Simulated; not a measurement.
# How long does CCSD(T) take for LiI2?

LiI2 has 3 atoms, and is taken here as neutral and with spin multiplicity 2. A run at the CCSD(T)/def2-TZVPPD level (140 basis functions) finished in 38 s, on 4 threads of an Arm Neoverse V2, building on an earlier run. Every run below took under a minute.

Neighbour distances: Li–I 2.55 Å. Single points, computed with an electronic-structure code. Settings: unrestricted; no search from other starts; core potential; started from an earlier run. Each run used 4 threads of an Arm Neoverse V2.
- PBE-D4 (def2-TZVPD, 135 functions): 7.5 s; energy −602.97052 hartree
- r²SCAN-D4 (def2-TZVPD, 135 functions): 16 s; energy −603.24306 hartree
- PBE0-D4 (def2-TZVPD, 135 functions): 9.5 s; energy −603.01770 hartree
- CCSD(T) (def2-TZVPPD, 140 functions; 8 frozen orbitals): 38 s; energy −601.83730 hartree, correlation energy −0.98101 hartree

No ratio to PBE-D4/def2-TZVPD is drawn for r²SCAN-D4/def2-TZVPD, PBE0-D4/def2-TZVPD or CCSD(T)/def2-TZVPPD, because of different settings or a start from an earlier run.

The CCSD(T)/def2-TZVPPD run was launched with `dft run in.yaml --threads 4 --pin off --events-out ev --progress --plain --max-ram 3916MiB`.

Times are wall-clock times, each measured once on a host shared with other jobs, which makes it rough. The program was a development build of December 2026, and later builds may differ in speed. Results belong to these settings; their convergence is not shown here.
